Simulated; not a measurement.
# What HF and r²SCAN cost for SiN4H3Cl

SiN4H3Cl (SMILES [H]N=N[Si](Cl)=NN) has 9 atoms, and is taken here as neutral and with spin multiplicity 1. A run at the r²SCAN-D4/def2-SVP level (107 basis functions) needed 1.8 s, on 2 threads of an Arm Neoverse V2. Every run below took under ten seconds.

Neighbour distances: Si–Cl 1.98 Å, Si–N 1.64 to 1.67 Å, N–N 1.23 to 1.37 Å, N–H 1.02 to 1.04 Å. Single points, run with an electronic-structure code. Each one ran with 2 threads of an Arm Neoverse V2.

| Method | Basis | Energy (hartree) | Wall time | Notes |
| --- | --- | --- | --- | --- |
| r²SCAN-D4 | def2-SVP (107 functions) | −969.83716 | 1.8 s | no search from other starts |
| HF | STO-3G (41 functions) | −956.71041 | 0.20 s |  |

No cost ratio is given, since the runs differ in settings.

The r²SCAN-D4/def2-SVP run was launched with `dft run input.yaml --threads 2 --pin off --max-ram 4350MiB --events-out events.jsonl --progress --plain --runs-dir runs`.

Each time is the wall time of a single run on a host shared with other jobs, which makes it rough. The times of the program are those of a development build of December 2026. Unless noted, its times include a search for a lower state from other starts. The results hold for the settings shown, and need not be converged.
